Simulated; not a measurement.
# What r²SCAN and CCSD(T) cost for C5H3BF4

C5H3BF4 (SMILES FB1C=CC(C(F)(F)F)=C1) has 13 atoms, and is taken here as neutral and with spin multiplicity 1. A run at the CCSD(T)/def2-SVP level (155 basis functions) finished in 2.4 min, on 2 threads of an Arm Neoverse V1. Every run below took under five minutes.

Neighbour distances include: C–F 1.34 to 1.35 Å, B–F 1.32 Å, C–C 1.34 to 1.52 Å, B–C 1.58 to 1.59 Å. Single points, computed with an electronic-structure code. Hardware for each run: 2 threads of an Arm Neoverse V1.
- MP2 (def2-TZVPP, 352 functions; 10 frozen orbitals): 29 s; energy −615.66400 hartree, correlation energy −1.84469 hartree
- CCSD(T) (def2-SVP, 155 functions; 10 frozen orbitals): 2.4 min; energy −614.61194 hartree, correlation energy −1.52887 hartree

No cost ratio is given, since the runs differ in settings.

Another geometry was used too. Neighbour distances include: C–F 1.34 to 1.35 Å, B–F 1.30 Å, C–C 1.34 to 1.50 Å, B–C 1.58 to 1.59 Å. Single point, computed with an electronic-structure code. Settings: def2-SVP (155 functions); no search from other starts. r²SCAN-D4 took 4.2 s on 2 threads of an Arm Neoverse V1. Result: energy −615.82619 hartree, HOMO–LUMO gap 2.49 eV.

The CCSD(T)/def2-SVP run was launched with `dft run input.yaml --threads 2 --pin off --max-ram 5220MiB --events-out events.jsonl --progress --plain --runs-dir runs`.

Times are wall-clock times, each measured once on a host shared with other jobs, which makes it rough. The program was a development build of December 2026, and later builds may differ in speed. Unless noted, its times include a search for a lower state from other starts. Results belong to these settings; their convergence is not shown here.
